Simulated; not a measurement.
# PaCl3: results and run times by method

The system is a crystal of composition PaCl3. A run at the r²SCAN level (4 atoms, 8×8×8 k mesh) finished in 2.8 min, on 2 threads of an Arm Neoverse V1. Every run below took under five minutes.

Cell: 4 atoms, space group Fm-3m, edges of 4.980 Å, angles of 60°, 21.83 Å³ per atom. Single points with forces, stress and populations, computed with an electronic-structure code. Settings: an 8×8×8 k mesh; spin-polarised. Hardware for each run: 2 threads of an Arm Neoverse V1.
- PBE (plane waves to 420 eV with PAW): 47 s; no gap, pressure 0.0 GPa, net moment 2.00 μB
- r²SCAN (plane waves to 500 eV with PAW; also fields on a grid): 2.8 min; gap 0.13 eV, pressure 1.3 GPa, net moment 2.00 μB

No ratio is drawn from the two times, since the runs differ in settings.

The r²SCAN run was launched with `dft run input.yaml --threads 2 --pin off --max-ram 3072MiB --backend cpu --events-out ev --progress --plain --runs-dir out`.

Each time is the wall time of a single run on a shared host, where other jobs can slow it. The times of the program are those of a development build of December 2026. With spin, its times can include a search for a lower state. Gaps are read on the k mesh, which can miss the band edges. The results hold for the settings shown, and need not be converged.
